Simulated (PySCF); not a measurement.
# How long does PBE0 take for C3H14OSi3?

C3H14OSi3 (SMILES CC(C)O[SiH2][SiH2][SiH3]) has 21 atoms, and is taken here as neutral and with spin multiplicity 1. An NMR calculation at the PBE0/pcSseg-1 level (210 basis functions) finished in 40 s in PySCF, on 1 thread of an Arm Neoverse V2. Every run below took under a minute.

Neighbour distances include: Si–Si 2.34 to 2.35 Å, Si–O 1.67 Å, C–O 1.42 Å, C–C 1.52 Å. NMR calculations, computed with PySCF 2.14.0 (with in-house routines). Settings: pcSseg-1 (210 functions); density fitting. Each run used 1 thread of an Arm Neoverse V2.

| Method | Mean C shielding (ppm) | Mean H shielding (ppm) | HOMO–LUMO gap (eV) | Wall time | Notes |
| --- | --- | --- | --- | --- | --- |
| KT3 | 141.5 | 28.57 | 5.55 | 46 s |  |
| PBE0 | 144.2 | 28.47 | 7.50 | 40 s | continuum solvent, methanol |

No ratio is drawn from the two times, since the runs differ in settings.

Times are wall-clock times, each measured once on a shared host, where other jobs can slow it. Results belong to these settings; their convergence is not shown here.
